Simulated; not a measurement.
# AsPH4O: results and run times by method

AsPH4O (SMILES PO[AsH2]) has 7 atoms, and is taken here as neutral and with spin multiplicity 1. A run at the CCSD(T)/def2-TZVPP level (177 basis functions) took 51 s, on 2 threads of an Arm Neoverse V2.

Neighbour distances: As–O 1.81 Å, P–O 1.65 Å, As–H 1.53 Å, P–H 1.43 Å. Single points, run with an electronic-structure code. Each run used 2 threads of an Arm Neoverse V2.

| Method | Basis | Energy (hartree) | Correlation energy (hartree) | HOMO–LUMO gap (eV) | Dipole (D) | Wall time | Notes |
| --- | --- | --- | --- | --- | --- | --- | --- |
| LDA | def2-TZVPP (177 functions) | −2649.77575 | – | 3.71 | – | 1.1 s |  |
| BLYP-D4 | def2-TZVPP (177 functions) | −2654.93496 | – | 3.89 | – | 1.7 s |  |
| B97M-V | def2-TZVPP (177 functions) | −2654.36919 | – | 4.48 | – | 9.0 s |  |
| r²SCAN-D4 | def2-TZVPP (177 functions) | −2654.81771 | – | 4.34 | 0.75 | 4.2 s | also forces |
| HSE06-D4 | def2-TZVPP (177 functions) | −2654.40061 | – | 5.23 | – | 2.9 s |  |
| PBE0-D4 | def2-TZVPP (177 functions) | −2654.40972 | – | 6.01 | – | 2.4 s |  |
| r²SCAN0-D4 | def2-TZVPP (177 functions) | −2654.78611 | – | 6.30 | – | 4.7 s |  |
| B2PLYP | def2-TZVPP (177 functions) | −2654.34478 | – | – | – | 7.0 s | 15 frozen orbitals |
| MP2 | def2-QZVPP (336 functions) | −2653.20779 | −0.97816 | – | – | 14 s | 15 frozen orbitals |
| RPA@PBE | def2-TZVPP (177 functions) | −2653.19565 | −1.08386 | – | – | 3.6 s | 15 frozen orbitals |
| CCSD(T) | def2-TZVPP (177 functions) | −2652.89016 | −0.72092 | – | – | 51 s | 15 frozen orbitals |

On like hardware and at like settings, B2PLYP/def2-TZVPP took about 6.7 times as long as LDA/def2-TZVPP, RPA@PBE/def2-TZVPP about 3.4 times and CCSD(T)/def2-TZVPP about 49 times. No ratio to LDA/def2-TZVPP is drawn for r²SCAN-D4/def2-TZVPP or MP2/def2-QZVPP, since the runs differ in settings.

The CCSD(T)/def2-TZVPP run was launched with `dft run in.yaml --threads 2 --pin off --events-out ev --progress --plain --max-ram 4352MiB`.

Times are wall-clock times, each measured once on a host shared with other jobs, which makes it rough. The times of the program are those of a development build of December 2026. Unless noted, its times include a search for a lower state from other starts. The results hold for the settings shown, and need not be converged.
